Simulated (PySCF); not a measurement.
# How long does PBE0 take for C8H11FO?

C8H11FO (SMILES O=C1CC2CC1CC2CF) has 21 atoms, and is taken here as neutral and with spin multiplicity 1. A run at the PBE0/def2-SVP level (195 basis functions) took 16 s in PySCF, on 1 thread of an AMD EPYC 7B13 (Zen 3).

Neighbour distances: C–F 1.37 Å, C–O 1.20 Å, C–C 1.52 to 1.54 Å, C–H 1.09 to 1.10 Å. NMR calculation, computed with PySCF 2.14.0 (with in-house routines). Settings: pcSseg-1 (225 functions); density fitting; continuum solvent, cyclohexane. B97-2 took 40 s on 1 thread of an AMD EPYC 7B13 (Zen 3). Result: mean C shielding 117.1 ppm, mean H shielding 29.45 ppm, HOMO–LUMO gap 6.26 eV.

The geometry is the same as above. Single point, computed with PySCF 2.14.0 (with in-house routines). Settings: def2-SVP (195 functions); density fitting; continuum solvent, cyclohexane. PBE0 took 16 s on 1 thread of an AMD EPYC 7B13 (Zen 3). Result: energy −485.64116 hartree, HOMO–LUMO gap 6.62 eV, dipole 2.49 D.

Each time is the wall time of a single run on a host shared with other jobs, which makes it rough. Results belong to these settings; their convergence is not shown here.
